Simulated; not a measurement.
# How long does CCSDT(Q) take for GePH2?

GePH2 has 4 atoms, and is taken here as neutral and with spin multiplicity 2. A run at the CCSDT(Q)/cc-pVTZ level (105 basis functions) finished in 53 s, on one NVIDIA H100 GPU and 2 threads of an AMD EPYC 7R13 (Zen 3). Every run below took under a minute.

Neighbour distances: Ge–P 2.57 Å, P–H 1.42 Å. Single points, computed with an electronic-structure code.

| Method | Basis | Energy (hartree) | Correlation energy (hartree) | Wall time | Hardware | Notes |
| --- | --- | --- | --- | --- | --- | --- |
| PBE | cc-pVTZ (105 functions) | −2419.06941 | – | 5.5 s | 1 × NVIDIA H100 + 2 threads, AMD EPYC 7R13 (Zen 3) | unrestricted |
| r²SCAN | cc-pVTZ (105 functions) | −2419.50206 | – | 6.5 s | 1 × NVIDIA H100 + 2 threads, AMD EPYC 7R13 (Zen 3) | unrestricted |
| HF | cc-pVTZ (105 functions) | −2417.26740 | – | 7.5 s | 1 thread, AMD EPYC 7R13 (Zen 3) | unrestricted |
| B3LYP | cc-pVTZ (105 functions) | −2419.61168 | – | 4.9 s | 1 × NVIDIA H100 + 2 threads, AMD EPYC 7R13 (Zen 3) | unrestricted |
| PBE0 | cc-pVTZ (105 functions) | −2419.14610 | – | 6.0 s | 1 × NVIDIA H100 + 2 threads, AMD EPYC 7R13 (Zen 3) | unrestricted |
| ωB97M-V | cc-pVTZ (105 functions) | −2419.39331 | – | 12 s | 1 × NVIDIA H100 + 2 threads, AMD EPYC 7R13 (Zen 3) | unrestricted |
| B2PLYP | cc-pVTZ (105 functions) | −2419.00179 | – | 8.5 s | 1 × NVIDIA H100 + 2 threads, AMD EPYC 7R13 (Zen 3) | 19 frozen orbitals; unrestricted |
| RPA@PBE | cc-pVTZ (105 functions) | −2417.68408 | −0.46021 | 12 s | 1 × NVIDIA H100 + 2 threads, AMD EPYC 7R13 (Zen 3) | 19 frozen orbitals; unrestricted |
| SC-NEVPT2(7,6) | def2-SVP (60 functions) | −2417.02693 | – | 4.0 s | 1 thread, Intel Xeon 6975P-C (Granite Rapids) | frozen core; restricted open-shell |
| CCSD(T) | cc-pVTZ (105 functions) | −2417.54325 | −0.27582 | 35 s | 1 × NVIDIA H100 + 2 threads, AMD EPYC 7R13 (Zen 3) | 19 frozen orbitals; unrestricted |
| CCSDT | cc-pVDZ (55 functions) | −2417.41075 | −0.23983 | 15 s | 1 thread, Intel Xeon 6975P-C (Granite Rapids) | 19 frozen orbitals; restricted open-shell; density fitting |
| CCSDT(Q) | cc-pVTZ (105 functions) | −2417.54801 | −0.29073 | 53 s | 1 × NVIDIA H100 + 2 threads, AMD EPYC 7R13 (Zen 3) | 19 frozen orbitals; restricted open-shell |

No ratio to PBE/cc-pVTZ is drawn for the higher levels, because of different hardware or settings or searches for a lower state. ⟨S²⟩ of the unrestricted determinant reaches 1.44, against 0.75 for a pure spin state. The T1 diagnostic reaches 0.093, so coupled cluster is less dependable here than usual.

The CCSDT(Q)/cc-pVTZ run was launched with `dft run in.yaml --threads 2 --pin off --events-out ev --progress --plain --max-ram 16896MiB --backend cuda --devices 0, --max-vram 18GiB`.

Each time is the wall time of a single run on a shared host, where other jobs can slow it. Other jobs may have used the GPU too. The program was a development build of December 2026, and later builds may differ in speed. Unless noted, its times include a search for a lower state from other starts. The results hold for the settings shown, and need not be converged.
